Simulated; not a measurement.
# How long does CCSD(T) take for C3H6Al?

C3H6Al has 10 atoms, and is taken here with a charge of +1 and with spin multiplicity 1. A run at the CCSD(T)/def2-TZVPP level (219 basis functions) finished in 65 s, on 2 threads of an Arm Neoverse V2. Every run below took under five minutes.

Neighbour distances: Al–C 2.18 Å, C–C 1.28 to 1.34 Å, Al–H 1.56 Å, C–H 1.09 Å. Single points, run with an electronic-structure code. Settings: def2-TZVPP (219 functions). Each run used 2 threads of an Arm Neoverse V2.
- PBE-D4: 2.2 s; energy −359.76783 hartree
- r²SCAN-D4: 4.8 s; energy −359.96328 hartree
- B3LYP-D4: 2.8 s; energy −360.10600 hartree
- PBE0-D4: 3.1 s; energy −359.80322 hartree, HOMO–LUMO gap 6.71 eV
- ωB97M-V: 9.5 s; energy −359.98335 hartree
- CCSD(T) (8 frozen orbitals): 65 s; energy −359.35986 hartree, correlation energy −0.60864 hartree

With matching settings and hardware, r²SCAN-D4 took about 2.1 times as long as PBE-D4, ωB97M-V about 4.2 times and CCSD(T) about 29 times.

The CCSD(T) run was launched with `dft run in.yaml --threads 2 --pin off --events-out ev --progress --plain --max-ram 4352MiB`.

Times are wall-clock times, each measured once on a shared host, where other jobs can slow it. The times of the program are those of a development build of December 2026. Unless noted, its times include a search for a lower state from other starts. The results hold for the settings shown, and need not be converged.
